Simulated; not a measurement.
# How long does B3LYP5 take for C2H6Ge?

C2H6Ge has 9 atoms, and is taken here as neutral and with spin multiplicity 3, which need not be its ground state. A run at the B3LYP5/ANO-RCC-VTZP level (187 basis functions) needed 14 s, on 2 threads of an Arm Neoverse V1. Every run below took under a minute.

Neighbour distances: Ge–C 2.18 to 2.38 Å, Ge–H 1.30 to 1.60 Å, C–H 1.08 to 1.33 Å. The geometry need not be a minimum. Single point with forces, computed with an electronic-structure code. Settings: ANO-RCC-VTZP (187 functions); unrestricted; no search from other starts. B3LYP5 took 14 s on 2 threads of an Arm Neoverse V1. Result: energy −2178.23809 hartree, dipole 1.54 D.

Another geometry was used too. Neighbour distances: Ge–C 1.97 to 2.05 Å, C–C 1.38 Å, Ge–H 1.42 Å, C–H 0.98 to 1.20 Å. The geometry need not be a minimum. Single point with forces, run with an electronic-structure code. Settings: 6-31G* (72 functions); unrestricted. B2PLYP (11 frozen orbitals) took 8.5 s on 2 threads of an Arm Neoverse V1. Result: energy −2155.78776 hartree.

The B3LYP5/ANO-RCC-VTZP run was launched with `dft run in.yaml --threads 2 --pin off --events-out ev --progress --plain --max-ram 4352MiB`.

Times are wall-clock times, each measured once on a host shared with other jobs, which makes it rough. The program was a development build of December 2026, and later builds may differ in speed. Unless noted, its times include a search for a lower state from other starts. The results hold for the settings shown, and need not be converged.
